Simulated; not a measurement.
# The cost of calculations on C2H6ClInO

C2H6ClInO has 11 atoms, and is taken here as neutral and with spin multiplicity 1. A run at the CCSD(T)/def2-TZVPP level (269 basis functions) needed 6.0 min, on 4 threads of an Arm Neoverse V2. Every run below took under ten minutes.

Neighbour distances include: In–Cl 2.96 Å, In–C 2.20 Å, C–Cl 1.81 Å, C–O 1.39 to 1.40 Å. Single points, run with an electronic-structure code. Settings: core potential. Each run used 4 threads of an Arm Neoverse V2.

| Method | Basis | Energy (hartree) | Correlation energy (hartree) | HOMO–LUMO gap (eV) | Dipole (D) | Wall time | Notes |
| --- | --- | --- | --- | --- | --- | --- | --- |
| LDA | def2-TZVPP (269 functions) | −802.30689 | – | 2.99 | – | 1.6 s |  |
| revPBE-D4 | def2-TZVPP (269 functions) | −805.34194 | – | 3.19 | – | 2.5 s |  |
| B97M-V | def2-TZVPP (269 functions) | −805.26238 | – | 3.43 | – | 12 s |  |
| r²SCAN-D4 | def2-TZVPP (269 functions) | −805.35451 | – | 3.60 | 2.55 | 6.0 s | also forces |
| HSE06-D4 | def2-TZVPP (269 functions) | −805.05748 | – | 4.30 | – | 4.2 s |  |
| PBE0-D4 | def2-TZVPP (269 functions) | −805.07532 | – | 5.05 | – | 4.0 s |  |
| r²SCANh-D4 | def2-TZVPP (269 functions) | −805.33071 | – | 4.31 | – | 7.0 s |  |
| B2PLYP | def2-TZVPP (269 functions) | −804.92563 | – | – | – | 7.5 s | 12 frozen orbitals |
| MP2 | def2-QZVPP (503 functions) | −804.14822 | −1.31782 | – | – | 28 s | 12 frozen orbitals |
| RPA@PBE | def2-TZVPP (269 functions) | −804.42642 | −1.68998 | – | – | 8.5 s | 12 frozen orbitals |
| CCSD(T) | def2-TZVPP (269 functions) | −803.95853 | −1.14966 | – | – | 6.0 min | 12 frozen orbitals |

On like hardware and at like settings, B2PLYP/def2-TZVPP took about 4.8 times as long as LDA/def2-TZVPP, RPA@PBE/def2-TZVPP about 5.5 times and CCSD(T)/def2-TZVPP about 230 times. No ratio to LDA/def2-TZVPP is drawn for r²SCAN-D4/def2-TZVPP or MP2/def2-QZVPP, since the runs differ in settings.

The CCSD(T)/def2-TZVPP run was launched with `dft run in.yaml --threads 4 --pin off --events-out ev --progress --plain --max-ram 10444MiB`.

Each time is the wall time of a single run on a host shared with other jobs, which makes it rough. The program was a development build of December 2026, and later builds may differ in speed. Unless noted, its times include a search for a lower state from other starts. Results belong to these settings; their convergence is not shown here.
